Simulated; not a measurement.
# The cost of calculations on C5H7FS2

C5H7FS2 (SMILES FCC1(S)CC(=S)C1) has 15 atoms, and is taken here as neutral and with spin multiplicity 1. A run at the r²SCAN-D4/def2-SVP level (155 basis functions) took 2.5 s, on 4 threads of an Arm Neoverse V1. Every run below took under ten seconds.

Neighbour distances include: C–S 1.61 to 1.83 Å, C–F 1.37 Å, C–C 1.50 to 1.54 Å, S–H 1.33 Å. Single points, computed with an electronic-structure code. Hardware for each run: 4 threads of an Arm Neoverse V1.

| Method | Basis | Energy (hartree) | Wall time | Notes |
| --- | --- | --- | --- | --- |
| r²SCAN-D4 | def2-SVP (155 functions) | −1090.24324 | 2.5 s | no search from other starts |
| HF | STO-3G (55 functions) | −1075.43363 | 0.26 s |  |

No cost ratio is given, since the runs differ in settings.

The r²SCAN-D4/def2-SVP run was launched with `dft run input.yaml --threads 4 --pin off --max-ram 7830MiB --events-out events.jsonl --progress --plain --runs-dir runs`.

Times are wall-clock times, each measured once on a host shared with other jobs, which makes it rough. The times of the program are those of a development build of December 2026. Unless noted, its times include a search for a lower state from other starts. The results hold for the settings shown, and need not be converged.
